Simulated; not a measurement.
# Timings for C2H3GaZn: HF and r²SCAN

C2H3GaZn has 7 atoms, and is taken here as neutral and with spin multiplicity 1. A run at the r²SCAN-D4/def2-SVP level (106 basis functions) took 2.9 s, on 2 threads of an Intel Xeon at 2.5 GHz (Skylake/Cascade Lake). Every run below took under ten seconds.

Neighbour distances include: Zn–Ga 2.63 Å, Ga–C 2.07 Å, C–C 1.32 Å, Ga–H 1.80 Å. Single points, run with an electronic-structure code. Each one ran with 2 threads of an Intel Xeon at 2.5 GHz (Skylake/Cascade Lake).
- r²SCAN-D4 (def2-SVP, 106 functions; no search from other starts): 2.9 s; energy −3781.47066 hartree
- HF (STO-3G, 49 functions): 7.8 s; energy −3734.44231 hartree

No ratio is drawn from the two times, since the runs differ in settings.

The r²SCAN-D4/def2-SVP run was launched with `dft run input.yaml --threads 2 --pin off --max-ram 4350MiB --events-out events.jsonl --progress --plain --runs-dir runs`.

Times are wall-clock times, each measured once on a shared host, where other jobs can slow it. The times of the program are those of a development build of December 2026. Unless noted, its times include a search for a lower state from other starts. Results belong to these settings; their convergence is not shown here.
